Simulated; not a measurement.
# How long does HSE06 take for ScSi23O47?

The system is a supercell of composition ScSi23O47 with a charge of −1 per cell. A run at the HSE06 level (71 atoms, 1×1×1 shifted k mesh) needed 38 s, on one NVIDIA H100 GPU and 2 threads of an AMD EPYC 7R13 (Zen 3). Every run below took under a minute.

Cell: 71 atoms, edges of 9.902, 9.902 and 10.886 Å, angles of 90°, 90° and 120°, 13.02 Å³ per atom. Single points with forces, populations and analysis of states, run with an electronic-structure code. Settings: a 1×1×1 shifted k mesh; no spin polarisation; symmetry off.

| Method | Basis | Gap (eV) | Largest force (eV/Å) | Wall time | Hardware | Notes |
| --- | --- | --- | --- | --- | --- | --- |
| LDA | PAW, 420 eV | 3.82 | 0.274 | 3.2 s | 1 × NVIDIA H100 + 4 threads, AMD EPYC 7R13 (Zen 3) |  |
| PBE | PAW, 420 eV | 4.01 | 0.228 | 3.6 s | 1 × NVIDIA H100 + 4 threads, AMD EPYC 7R13 (Zen 3) |  |
| r²SCAN | PAW, 500 eV | 4.42 | 0.512 | 6.5 s | 1 × NVIDIA H100 + 4 threads, AMD EPYC 7R13 (Zen 3) |  |
| HSE06 | PAW, 420 eV | 5.39 | 0.561 | 38 s | 1 × NVIDIA H100 + 2 threads, AMD EPYC 7R13 (Zen 3) | also fields on a grid |
| PBE0 | PAW, 420 eV | 6.17 | 0.574 | 20 s | 1 × NVIDIA H100 + 4 threads, AMD EPYC 7R13 (Zen 3) |  |

No ratio to PBE is drawn for r²SCAN, HSE06 or PBE0, because of different hardware or settings or a GPU on a shared host. From PBE to HSE06 the gap goes from 4.01 to 5.39 eV.

The HSE06 run was launched with `dft run in.yaml --threads 2 --pin off --max-ram 30400MiB --runs-dir r --events-out ev --progress --plain --backend cuda --devices 0, --max-vram 18GiB`.

Times are wall-clock times, each measured once on a host shared with other jobs, which makes it rough. Other jobs may have used the GPU too. The times of the program are those of a development build of December 2026. Gaps lie between the cell's highest filled and lowest empty level on the k mesh. The 1×1×1 mesh is coarse, and a denser one would cost more. The results hold for the settings shown, and need not be converged.
